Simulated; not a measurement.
# Timings for Au2S: PBE, RPA@PBE and more

Au2S has 3 atoms, and is taken here as neutral and with spin multiplicity 5, which need not be its ground state. A run at the RPA@PBE/def2-TZVP level (117 basis functions) needed 3.3 s, on 4 threads of an Arm Neoverse V1, building on an earlier run. Every run below took under ten seconds.

Neighbour distances: Au–Au 2.70 Å, Au–S 2.43 Å. Single points, run with an electronic-structure code. Settings: def2-TZVP (117 functions); unrestricted; core potential; started from an earlier run. Hardware for each run: 4 threads of an Arm Neoverse V1.

| Method | Energy (hartree) | Correlation energy (hartree) | Wall time | Notes |
| --- | --- | --- | --- | --- |
| BLYP-D4 | −669.58914 | – | 1.8 s | no search from other starts |
| PBE-D4 | −669.52827 | – | 1.6 s | no search from other starts |
| B97M-V | −669.46325 | – | 8.0 s | no search from other starts |
| r²SCAN-D4 | −669.70287 | – | 5.5 s | no search from other starts |
| CAM-B3LYP-D4 | −669.50408 | – | 2.9 s | no search from other starts |
| LC-ωPBE | −669.49067 | – | 2.9 s | no search from other starts |
| PBE0-D4 | −669.44943 | – | 3.9 s |  |
| B2PLYP | −669.07354 | – | 3.7 s | 5 frozen orbitals; no search from other starts |
| RPA@PBE | −668.33954 | −1.37060 | 3.3 s | 5 frozen orbitals; no search from other starts |

No ratio to PBE-D4 is drawn for the higher levels, because of different settings or a start from an earlier run.

The RPA@PBE run was launched with `dft run in.yaml --threads 4 --pin off --events-out ev --progress --plain --max-ram 3916MiB`.

Each time is the wall time of a single run on a shared host, where other jobs can slow it. The times of the program are those of a development build of December 2026. Unless noted, its times include a search for a lower state from other starts. The results hold for the settings shown, and need not be converged.
